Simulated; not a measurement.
# CH6ClGa: results and run times by method

CH6ClGa has 9 atoms, and is taken here as neutral and with spin multiplicity 1. A geometry optimisation at the CAM-B3LYP/def2-SVP level (94 basis functions) took 22 s, on 2 threads of an Intel Xeon Platinum 8488C (Sapphire Rapids). Every run below took under five minutes.

Neighbour distances at the start: Ga–C 1.98 Å, Ga–H 1.57 Å, Cl–H 1.31 Å, C–H 1.10 Å. No bond of normal length joins CH5Ga and HCl, which come within 2.15 Å. Geometry optimisation, run with an electronic-structure code. Settings: def2-SVP (94 functions). CAM-B3LYP took 22 s on 2 threads of an Intel Xeon Platinum 8488C (Sapphire Rapids). Result: energy −2426.43176 hartree, dipole 2.43 D.

Neighbour distances at the start: Ga–C 1.96 Å, Ga–H 1.56 to 1.58 Å, Cl–H 1.34 Å, C–H 1.10 Å. No bond of normal length joins CH5Ga and HCl, which come within 1.86 Å. Geometry optimisation, computed with an electronic-structure code. Settings: def2-SVP (94 functions). r²SCAN-D4 took 1.7 min on 2 threads of an Arm Neoverse V1. Result: energy −2426.26859 hartree, dipole 1.94 D.

The CAM-B3LYP run was launched with `dft run input.yaml --threads 2 --pin off --max-ram 3072MiB --backend cpu --events-out ev --progress --plain --runs-dir out`.

Each time is the wall time of a single run on a host shared with other jobs, which makes it rough. The program was a development build of December 2026, and later builds may differ in speed. Unless noted, its times include a search for a lower state from other starts. Results belong to these settings; their convergence is not shown here.
